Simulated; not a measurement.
# What r²SCAN and CCSD(T) cost for C3H10GaNO

C3H10GaNO (SMILES [NH3+][GaH-]1[CH2]CC[O]1) has 16 atoms, and is taken here as neutral and with spin multiplicity 1. A run at the CCSD(T)/def2-SVP level (152 basis functions) took 44 s, on 4 threads of an Arm Neoverse V2. Every run below took under a minute.

Neighbour distances include: Ga–O 1.86 Å, Ga–N 2.16 Å, Ga–C 1.99 Å, C–O 1.40 Å. Single points, computed with an electronic-structure code. Each one ran with 4 threads of an Arm Neoverse V2.

| Method | Basis | Energy (hartree) | Correlation energy (hartree) | Wall time | Notes |
| --- | --- | --- | --- | --- | --- |
| MP2 | def2-TZVPP (343 functions) | −2173.34161 | −1.22542 | 9.6 s | 14 frozen orbitals |
| CCSD(T) | def2-SVP (152 functions) | −2172.67697 | −1.09520 | 44 s | 14 frozen orbitals |

No ratio is drawn from the two times, since the runs differ in settings.

Another geometry was used too. Neighbour distances include: Ga–O 1.81 Å, Ga–N 2.24 Å, Ga–C 2.04 Å, C–O 1.41 Å. Single point, computed with an electronic-structure code. Settings: def2-SVP (152 functions); no search from other starts. r²SCAN-D4 took 2.2 s on 4 threads of an Arm Neoverse V2. Result: energy −2174.61845 hartree.

The CCSD(T)/def2-SVP run was launched with `dft run input.yaml --threads 4 --pin off --max-ram 7830MiB --events-out events.jsonl --progress --plain --runs-dir runs`.

Times are wall-clock times, each measured once on a shared host, where other jobs can slow it. The times of the program are those of a development build of December 2026. Unless noted, its times include a search for a lower state from other starts. Results belong to these settings; their convergence is not shown here.
